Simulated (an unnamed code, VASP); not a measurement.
# Ba4Ta2O9 at 2 levels of theory: results, times and hardware

The system is a periodic cell of composition Ba4Ta2O9. A run at the r²SCAN level (30 atoms, 4×4×2 k mesh) needed 2.0 min in the unnamed code, on 1 thread of an Intel Xeon Platinum 8259CL (Cascade Lake).

Cell: 30 atoms, space group P6_3/m, edges of 6.189, 6.189 and 16.128 Å, angles of 90°, 90° and 120°, 17.83 Å³ per atom. Single points with forces, stress, populations and field gradients, run with the unnamed code. Settings: a 4×4×2 k mesh. Each one ran with 1 thread of an Intel Xeon Platinum 8259CL (Cascade Lake).

| Method | Basis | Gap (eV) | Pressure (GPa) | Largest force (eV/Å) | Wall time | Notes |
| --- | --- | --- | --- | --- | --- | --- |
| PBE+SOC | fully relativistic PAW, 420 eV | 4.13 | 0.5 | 0.028 | 15 min | noncollinear spin |
| r²SCAN | PAW, 500 eV | 4.60 | −1.9 | 0.430 | 2.0 min | no spin polarisation; also fields on a grid |

No ratio is drawn from the two times, since the runs differ in settings.

The cell is the same as above. Single point with forces, stress and field gradients, computed with VASP 6.6.1. Settings: plane waves to 580 eV with PAW (Ba_sv, O, Ta_pv); a 4×4×2 k mesh; no spin polarisation. r²SCAN result: gap 4.56 eV, pressure −0.4 GPa, largest force 0.376 eV/Å.

The r²SCAN (unnamed code) run was launched with `dft run input.yaml --threads 1 --pin off --max-ram 3072MiB --backend cpu --events-out ev --progress --plain --runs-dir out`.

Times are wall-clock times, each measured once on a host shared with other jobs, which makes it rough. The times of the unnamed code are those of a development build of December 2026. With spin, its times can include a search for a lower state. Gaps are read on the k mesh, which can miss the band edges. The results hold for the settings shown, and need not be converged.
